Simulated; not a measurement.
# C12H24: results and run times by method

C12H24 has 36 atoms, and is taken here with a charge of −1 and with spin multiplicity 2. A run at the PBE0-D4/def2-SVP level (288 basis functions) finished in 60 s, on 4 threads of an Intel Xeon at 2.5 GHz.

Neighbour distances: C–C 1.34 to 1.54 Å, C–H 1.09 to 1.11 Å. Single points, run with an electronic-structure code. Settings: def2-SVP (288 functions); unrestricted; no search from other starts. Each one ran with 4 threads of an Intel Xeon at 2.5 GHz.

| Method | Energy (hartree) | Wall time | Notes |
| --- | --- | --- | --- |
| PBE-D4 | −470.65912 | 30 s | started from an earlier run |
| BHLYP-D4 | −470.99870 | 48 s | started from an earlier run |
| PBE0-D4 | −470.74306 | 60 s |  |

No ratio to PBE-D4 is drawn for BHLYP-D4 or PBE0-D4, because of different settings or a start from an earlier run. The highest filled level lies above zero in at least one run, where the extra charge is then held only by the finite basis.

The PBE0-D4 run was launched with `dft run in.yaml --threads 4 --pin off --events-out ev --progress --plain --max-ram 6963MiB`.

Times are wall-clock times, each measured once on a shared host, where other jobs can slow it. The program was a development build of December 2026, and later builds may differ in speed. The results hold for the settings shown, and need not be converged.
